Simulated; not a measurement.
C2H8GeO2 at 11 levels of theory: results, times and hardware

C2H8GeO2 (SMILES [CH3][Ge]([CH3])([OH])[OH]) has 13 atoms, and is taken here as neutral and with spin multiplicity 1. A run at the CCSD(T)/def2-TZVPP level (284 basis functions) needed 1.9 min, on 4 threads of an Intel Xeon 6975P-C (Granite Rapids).

Neighbour distances: Ge–O 1.79 Å, Ge–C 1.94 Å, O–H 0.96 Å, C–H 1.09 Å. Single points, run with an electronic-structure code. Hardware for each run: 4 threads of an Intel Xeon 6975P-C (Granite Rapids).

Method     Basis                       Energy (hartree)  Correlation energy (hartree)  HOMO–LUMO gap (eV)  Dipole (D)  Wall time  Notes
LDA        def2-TZVPP (284 functions)  −2303.64886       –                             6.30                –           1.2 s
BLYP-D4    def2-TZVPP (284 functions)  −2308.65528       –                             6.13                –           1.9 s
B97M-V     def2-TZVPP (284 functions)  −2308.22701       –                             6.92                –           5.5 s
r²SCAN-D4  def2-TZVPP (284 functions)  −2308.53084       –                             7.29                0.61        3.4 s      also forces
HSE06-D4   def2-TZVPP (284 functions)  −2308.13255       –                             7.93                –           3.0 s
PBE0-D4    def2-TZVPP (284 functions)  −2308.14444       –                             8.70                –           2.7 s
ωB97X-V    def2-TZVPP (284 functions)  −2308.39785       –                             12.98               –           5.5 s
PBE-QIDH   def2-TZVPP (284 functions)  −2307.78680       –                             –                   –           5.5 s      13 frozen orbitals
MP2        def2-QZVPP (557 functions)  −2307.14897       −1.42689                      –                   –           23 s       13 frozen orbitals
RPA@PBE    def2-TZVPP (284 functions)  −2307.33366       −1.73548                      –                   –           4.2 s      13 frozen orbitals
CCSD(T)    def2-TZVPP (284 functions)  −2306.83986       −1.17082                      –                   –           1.9 min    13 frozen orbitals

With matching settings and hardware, PBE-QIDH/def2-TZVPP took about 4.6 times as long as LDA/def2-TZVPP, RPA@PBE/def2-TZVPP about 3.5 times and CCSD(T)/def2-TZVPP about 94 times. No ratio to LDA/def2-TZVPP is drawn for r²SCAN-D4/def2-TZVPP or MP2/def2-QZVPP, since the runs differ in settings.

The CCSD(T)/def2-TZVPP run was launched with:
    dft run in.yaml --threads 4 --pin off --events-out ev --progress --plain --max-ram 11315MiB

Each time is the wall time of a single run on a host shared with other jobs, which makes it rough. The times of the program are those of a development build of December 2026. Unless noted, its times include a search for a lower state from other starts. Results belong to these settings; their convergence is not shown here.
